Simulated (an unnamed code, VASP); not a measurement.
# SmI: results and run times by method

The system is a crystal of composition SmI. A run at the r²SCAN level (2 atoms, 16×16×16 k mesh) took 5.6 min in VASP, with 1 MPI rank on an Intel Xeon.

Starting cell: 2 atoms, space group Fm-3m, edges of 4.644 Å, angles of 60°, 35.41 Å³ per atom. Relaxation of cell and atoms, run with the unnamed code. Further output: fields on a grid. Settings: plane waves to 690 eV with PAW (another set); a 14×14×14 k mesh; no spin polarisation; PBE. Result: relaxed volume 31.13 Å³/atom, no gap.

Another cell: 2 atoms, space group Fm-3m, edges of 4.424 Å, angles of 60°, 30.61 Å³ per atom. Single point with fields on a grid, computed with VASP 6.6.1. Settings: plane waves to 550 eV with PAW (I, Sm_3); a 16×16×16 k mesh; no spin polarisation. r²SCAN took 5.6 min with 1 MPI rank on an Intel Xeon. Result: no gap, pressure 0.6 GPa.

The time of r²SCAN includes a first step with PBE, which took 67 s.

Each step of the r²SCAN run was launched with `mpirun -np 1 vasp_std > vasp.out`.

Each time is the wall time of a single run on a host shared with other jobs, which makes it rough. The unnamed code was a development build of December 2026. Results belong to these settings; their convergence is not shown here.
